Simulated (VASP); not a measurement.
Timings for Ti6Ge: PBE and r²SCAN

The system is a crystal of composition Ti6Ge. A run at the r²SCAN level (7 atoms, 8×8×6 k mesh) needed 17 min in VASP, with 1 MPI rank on an Intel Xeon (Emerald Rapids).

Cell: 7 atoms, space group P4/mmm, edges of 4.278, 4.278 and 6.689 Å, angles of 90°, 17.49 Å³ per atom. Single points with forces and stress, run with VASP 6.6.1. Settings: an 8×8×6 k mesh; no spin polarisation.

Method  Basis                      Gap (eV)  Pressure (GPa)  Largest force (eV/Å)  Wall time  Hardware
PBE     PAW (Ge_d, Ti_sv), 620 eV  none      −0.2            0.010                 7.4 min    4 MPI ranks, Intel Xeon Platinum 8259CL (Cascade Lake)
r²SCAN  PAW (Ge_d, Ti_sv), 550 eV  none      −0.7            0.070                 17 min     1 MPI rank, Intel Xeon (Emerald Rapids)

No ratio is drawn from the two times, since the runs differ in hardware and settings. The time of r²SCAN includes a first step with PBE, which took 5.3 min.

Each step of the r²SCAN run was launched with:
    mpirun -np 1 vasp_std > vasp.out

Each time is the wall time of a single run on a host shared with other jobs, which makes it rough. The results hold for the settings shown, and need not be converged.
